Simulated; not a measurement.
C2H6CuP: results and run times by method

C2H6CuP has 10 atoms, and is taken here as neutral and with spin multiplicity 3, which need not be its ground state. A run at the RPA@PBE/def2-TZVP level (180 basis functions) finished in 6.0 s, on 4 threads of an Arm Neoverse V1, building on an earlier run. Every run below took under ten seconds.

Neighbour distances include: Cu–P 2.16 Å, Cu–C 1.88 to 2.17 Å, C–C 1.42 Å, P–H 1.42 to 1.43 Å. Single points, computed with an electronic-structure code. Settings: unrestricted; no search from other starts. Each one ran with 4 threads of an Arm Neoverse V1.

Method     Basis                      Energy (hartree)  Correlation energy (hartree)  Wall time  Notes
PBE-D4     def2-TZVP (180 functions)  −2061.12149       –                             3.7 s      started from an earlier run
revPBE-D4  def2-TZVP (180 functions)  −2061.46548       –                             3.6 s      started from an earlier run
r²SCAN-D4  def2-TZVP (180 functions)  −2061.54591       –                             8.0 s      started from an earlier run
HF         STO-3G (43 functions)      −2035.57819       –                             0.45 s
B3LYP-D4   def2-TZVP (180 functions)  −2061.70541       –                             7.0 s      started from an earlier run
HSE06-D4   def2-TZVP (180 functions)  −2061.13291       –                             6.5 s      started from an earlier run
PBE0-D4    def2-TZVP (180 functions)  −2061.14859       –                             6.5 s      started from an earlier run
B2PLYP     def2-TZVP (180 functions)  −2061.10653       –                             7.5 s      16 frozen orbitals; started from an earlier run
RPA@PBE    def2-TZVP (180 functions)  −2060.10704       −1.40216                      6.0 s      16 frozen orbitals; started from an earlier run

No ratio to PBE-D4/def2-TZVP is drawn for the higher levels, because of a start from an earlier run. ⟨S²⟩ of the unrestricted determinant reaches 3.17, against 2.00 for a pure spin state.

The RPA@PBE/def2-TZVP run was launched with:
    dft run in.yaml --threads 4 --pin off --events-out ev --progress --plain --max-ram 3916MiB

Each time is the wall time of a single run on a host shared with other jobs, which makes it rough. The times of the program are those of a development build of December 2026. The results hold for the settings shown, and need not be converged.
